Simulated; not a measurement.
# CH2Te at 3 levels of theory: results, times and hardware

CH2Te (SMILES C=[Te]) has 4 atoms, and is taken here as neutral and with spin multiplicity 1. A run at the CCSD(T)/def2-TZVPP level (109 basis functions) needed 6.3 s, on 1 thread of an Intel Xeon 6975P-C (Granite Rapids). Every run below took under ten seconds.

Neighbour distances: C–Te 1.95 Å, C–H 1.10 Å. Single points, run with an electronic-structure code. Settings: core potential. Hardware for each run: 1 thread of an Intel Xeon 6975P-C (Granite Rapids).

| Method | Basis | Energy (hartree) | Correlation energy (hartree) | HOMO–LUMO gap (eV) | Dipole (D) | Wall time | Notes |
| --- | --- | --- | --- | --- | --- | --- | --- |
| PBE0 | def2-TZVPD (114 functions) | −307.25366 | – | 2.99 | 1.06 | 1.6 s | also forces |
| CCSD(T) | def2-TZVPP (109 functions) | −306.63341 | −0.64087 | – | – | 6.3 s | 5 frozen orbitals |

No ratio is drawn from the two times, since the runs differ in settings.

Another geometry was used too. Neighbour distances: C–Te 1.96 Å, C–H 1.08 Å. Single point, computed with an electronic-structure code. Settings: def2-SVP (50 functions); no search from other starts; core potential. r²SCAN-D4 took 0.56 s on 1 thread of an Intel Xeon 6975P-C (Granite Rapids). Result: energy −307.31523 hartree.

The CCSD(T)/def2-TZVPP run was launched with `dft run input.yaml --threads 1 --pin off --max-ram 2610MiB --events-out events.jsonl --progress --plain --runs-dir runs`.

Times are wall-clock times, each measured once on a shared host, where other jobs can slow it. The program was a development build of December 2026, and later builds may differ in speed. Unless noted, its times include a search for a lower state from other starts. The results hold for the settings shown, and need not be converged.
